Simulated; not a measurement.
# The cost of calculations on GaSiH3ClF

GaSiH3ClF (SMILES [F][Ga]([SiH3])[Cl]) has 7 atoms, and is taken here as neutral and with spin multiplicity 1. A run at the CCSD(T)/def2-SVP level (97 basis functions) finished in 29 s, on 1 thread of an Arm Neoverse V2.

Neighbour distances: Ga–Cl 2.14 Å, Ga–Si 2.39 Å, Ga–F 1.75 Å, Si–H 1.48 Å. Single points, computed with an electronic-structure code. Settings: def2-SVP (97 functions). Each one ran with 1 thread of an Arm Neoverse V2.

| Method | Energy (hartree) | Correlation energy (hartree) | HOMO–LUMO gap (eV) | Wall time | Notes |
| --- | --- | --- | --- | --- | --- |
| BLYP | −2775.77422 | – | 4.78 | 7.5 s |  |
| revPBE | −2775.40852 | – | 4.90 | 7.8 s |  |
| r²SCAN | −2775.62905 | – | 5.35 | 19 s |  |
| HF | −2772.40944 | – | 12.49 | 3.3 s |  |
| B3LYP | −2775.81578 | – | 6.39 | 9.3 s |  |
| PBE0 | −2775.10896 | – | 6.86 | 10 s |  |
| ωB97M-V | −2775.55307 | – | 10.71 | 88 s |  |
| B2PLYP | −2775.01147 | – | – | 13 s | 20 frozen orbitals |
| MP2 | −2773.03521 | −0.62577 | – | 4.2 s | 20 frozen orbitals |
| RPA@PBE | −2773.33619 | −0.98595 | – | 11 s | 20 frozen orbitals |
| CCSD(T) | −2773.07871 | −0.66926 | – | 29 s | 20 frozen orbitals |

At the same numerical settings on the same kind of machine, ωB97M-V took about 12 times as long as BLYP, MP2 about 0.56 times and RPA@PBE about 1.4 times. A ratio under one can come from fewer iterations or a quieter host. No ratio to BLYP is drawn for B2PLYP or CCSD(T), since the runs differ in settings. MP2 gives 94 % of the correlation energy of CCSD(T).

The CCSD(T) run was launched with `dft run in.yaml --threads 1 --pin off --max-ram 2610MiB --events-out events.jsonl --progress --plain --runs-dir runs`.

Each time is the wall time of a single run on a shared host, where other jobs can slow it. The times of the program are those of a development build of December 2026. Unless noted, its times include a search for a lower state from other starts. Results belong to these settings; their convergence is not shown here.
